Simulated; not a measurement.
# Timings for AlH5O: r²SCAN and B3LYP

AlH5O has 7 atoms, and is taken here as neutral and with spin multiplicity 1. A geometry optimisation at the B3LYP-D4/def2-SVP level (57 basis functions) needed 18 s, on 1 thread of an Arm Neoverse N1.

Neighbour distances at the start: Al–H 1.57 to 1.59 Å, O–H 0.97 to 0.99 Å. No bond of normal length joins AlH3 and H2O, which come within 1.87 Å. Geometry optimisation, run with an electronic-structure code. Settings: def2-SVP (57 functions). B3LYP-D4 took 18 s on 1 thread of an Arm Neoverse N1. Result: energy −320.54657 hartree, dipole 4.92 D.

Neighbour distances at the start: Al–H 1.57 to 1.59 Å, O–H 0.97 to 0.99 Å. No bond of normal length joins AlH3 and H2O, which come within 1.87 Å. Geometry optimisation, run with an electronic-structure code. Settings: def2-mTZVP (61 functions). r²SCAN-D4 took 17 s on 1 thread of an AMD EPYC 7R43 (Zen 3). Result: energy −320.60926 hartree, dipole 4.54 D.

The B3LYP-D4/def2-SVP run was launched with `dft run input.yaml --threads 1 --pin off --max-ram 2048MiB --backend cpu --events-out ev --progress --plain --runs-dir out`.

Times are wall-clock times, each measured once on a shared host, where other jobs can slow it. The times of the program are those of a development build of December 2026. Unless noted, its times include a search for a lower state from other starts. Results belong to these settings; their convergence is not shown here.
